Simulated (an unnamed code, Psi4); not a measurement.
# The cost of calculations on Be2H4

Be2H4 has 6 atoms, and is taken here as neutral and with spin multiplicity 3, which need not be its ground state.

Neighbour distances: Be–Be 2.04 Å, Be–H 1.29 to 1.48 Å. Single points, run with the unnamed code. Settings: STO-3G (14 functions); unrestricted. Each one ran with 1 thread of an Arm Neoverse V1.

| Method | Energy (hartree) | Correlation energy (hartree) | Wall time | Notes |
| --- | --- | --- | --- | --- |
| BLYP | −31.23380 | – | 4.2 s |  |
| PBE | −31.18439 | – | 4.2 s |  |
| r²SCAN | −31.22946 | – | 8.4 s |  |
| HF | −30.93862 | – | 0.14 s |  |
| B3LYP | −31.27025 | – | 3.3 s |  |
| HSE06 | −31.18132 | – | 5.7 s |  |
| PBE0 | −31.18449 | – | 3.0 s |  |
| B2PLYP | −31.15059 | – | 3.3 s | no frozen orbitals |
| MP2 | −30.98517 | −0.04655 | 0.14 s | no frozen orbitals |
| RPA@PBE | −31.10328 | −0.21966 | 5.1 s | no frozen orbitals |
| CCSD(T) | −31.00810 | −0.06949 | 0.28 s | no frozen orbitals |
| full CI | −31.01309 | – | 88 s | no frozen orbitals |

No ratio to PBE is drawn for the higher levels, because of different settings or searches for a lower state. MP2 gives 67 % of the correlation energy of CCSD(T).

The geometry is the same as above. Single points, run with Psi4 1.11. Settings: cc-pVTZ (116 functions); unrestricted. Hardware for each run: 1 thread of an Intel Xeon Platinum 8259CL (Cascade Lake).

| Method | Energy (hartree) | Correlation energy (hartree) | Dipole (D) | Notes |
| --- | --- | --- | --- | --- |
| ωB97X-V | −31.65019 | – | 0.02 |  |
| DSD-PBEP86 | −31.58443 | – | – | no frozen orbitals; density fitting for correlation |
| MP3 | −31.56321 | −0.20894 | – | no frozen orbitals |

No ratio to ωB97X-V is drawn for DSD-PBEP86 or MP3, since the runs differ in settings.

The MP3/cc-pVTZ run was launched with `python run_ase.py`.

Each time is the wall time of a single run on a shared host, where other jobs can slow it. The times of the unnamed code are those of a development build of December 2026. Unless noted, its times include a search for a lower state from other starts. Results belong to these settings; their convergence is not shown here.
